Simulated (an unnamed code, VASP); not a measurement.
# What PBE and r²SCAN cost for LiCo

The system is a crystal of composition LiCo. A run at the r²SCAN level (4 atoms, 7×7×7 k mesh) took 3.2 min in VASP, with 1 MPI rank on an Intel Xeon Platinum 8259CL (Cascade Lake).

Cell: 4 atoms, space group Fd-3m, edges of 4.130 Å, angles of 60°, 12.45 Å³ per atom. Single point with populations, run with VASP 6.6.1. Settings: plane waves to 520 eV with PAW (Co, Li_sv); a 7×7×7 k mesh; spin-polarised. r²SCAN took 3.2 min with 1 MPI rank on an Intel Xeon Platinum 8259CL (Cascade Lake). Result: no gap.

The time of r²SCAN includes a first step with PBE, which took 43 s.

Starting cell: 4 atoms, space group Fd-3m, edges of 4.003 Å, angles of 60°, 11.34 Å³ per atom. Relaxation of cell and atoms, run with the unnamed code. Further output: populations. Settings: plane waves to 420 eV with PAW; a 12×12×12 k mesh; spin-polarised; PBE. Result: relaxed volume 11.42 Å³/atom, no gap, net moment 2.94 μB.

Each step of the r²SCAN run was launched with `mpirun -np 1 vasp_std > vasp.out`.

Times are wall-clock times, each measured once on a shared host, where other jobs can slow it. The unnamed code was a development build of December 2026. Some runs may not have reached the lowest state. The results hold for the settings shown, and need not be converged.
